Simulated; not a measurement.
# LiH2: results and run times by method

LiH2 has 3 atoms, and is taken here with a charge of +1 and with spin multiplicity 3, which need not be its ground state. A run at the CCSDT/cc-pVTZ level (58 basis functions) finished in 19 s, on 1 thread of an Arm Neoverse V1. Every run below took under a minute.

Neighbour distances: H–H 0.75 Å. No bond of normal length joins Li and H2, which come within 1.99 Å. Single points, run with an electronic-structure code. Settings: unrestricted. Hardware for each run: 1 thread of an Arm Neoverse V1.

| Method | Basis | Energy (hartree) | Correlation energy (hartree) | Wall time | Notes |
| --- | --- | --- | --- | --- | --- |
| LDA | cc-pVQZ (115 functions) | −7.90006 | – | 0.72 s |  |
| PBE | cc-pVQZ (115 functions) | −8.04814 | – | 1.7 s |  |
| r²SCAN | cc-pVQZ (115 functions) | −8.07074 | – | 2.9 s |  |
| HF | cc-pVQZ (115 functions) | −8.01103 | – | 0.36 s |  |
| B3LYP | cc-pVQZ (115 functions) | −8.07780 | – | 1.6 s |  |
| HSE06 | cc-pVQZ (115 functions) | −8.05207 | – | 1.9 s |  |
| ωB97M-V | cc-pVQZ (115 functions) | −8.04745 | – | 4.7 s |  |
| B2PLYP | cc-pVQZ (115 functions) | −8.04911 | – | 2.4 s | 1 frozen orbital |
| RPA@PBE | cc-pVQZ (115 functions) | −8.05538 | −0.04783 | 2.4 s | 1 frozen orbital |
| CCSD(T) | cc-pVQZ (115 functions) | −8.01672 | −0.00568 | 4.5 s | 1 frozen orbital |
| CCSDT | cc-pVTZ (58 functions) | −8.01583 | −0.00551 | 19 s | 1 frozen orbital; no search from other starts; also forces |

No ratio to PBE/cc-pVQZ is drawn for the higher levels, because of different settings or searches for a lower state.

The CCSDT/cc-pVTZ run was launched with `dft run in.yaml --threads 1 --pin off --events-out ev --progress --plain --max-ram 2393MiB`.

Each time is the wall time of a single run on a host shared with other jobs, which makes it rough. The times of the program are those of a development build of December 2026. Unless noted, its times include a search for a lower state from other starts. The results hold for the settings shown, and need not be converged.
